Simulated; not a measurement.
# What HF and r²SCAN cost for GaBNH3

GaBNH3 (SMILES B[N-][GaH+]) has 6 atoms, and is taken here as neutral and with spin multiplicity 1. A run at the r²SCAN-D4/def2-SVP level (75 basis functions) took 3.0 s, on 1 thread of an Intel Xeon at 2.5 GHz (Skylake/Cascade Lake).

Neighbour distances: Ga–N 1.82 Å, B–N 1.37 Å, Ga–H 1.68 Å, B–H 1.17 to 1.18 Å. Single points, run with an electronic-structure code. Each run used 1 thread of an Intel Xeon at 2.5 GHz (Skylake/Cascade Lake).

| Method | Basis | Energy (hartree) | HOMO–LUMO gap (eV) | Wall time | Notes |
| --- | --- | --- | --- | --- | --- |
| r²SCAN-D4 | def2-SVP (75 functions) | −2005.84253 | 2.84 | 3.0 s | no search from other starts |
| HF | STO-3G (31 functions) | −1980.67528 | – | 0.56 s |  |

No ratio is drawn from the two times, since the runs differ in settings.

The r²SCAN-D4/def2-SVP run was launched with `dft run input.yaml --threads 1 --pin off --max-ram 2610MiB --events-out events.jsonl --progress --plain --runs-dir runs`.

Times are wall-clock times, each measured once on a host shared with other jobs, which makes it rough. The program was a development build of December 2026, and later builds may differ in speed. Unless noted, its times include a search for a lower state from other starts. Results belong to these settings; their convergence is not shown here.
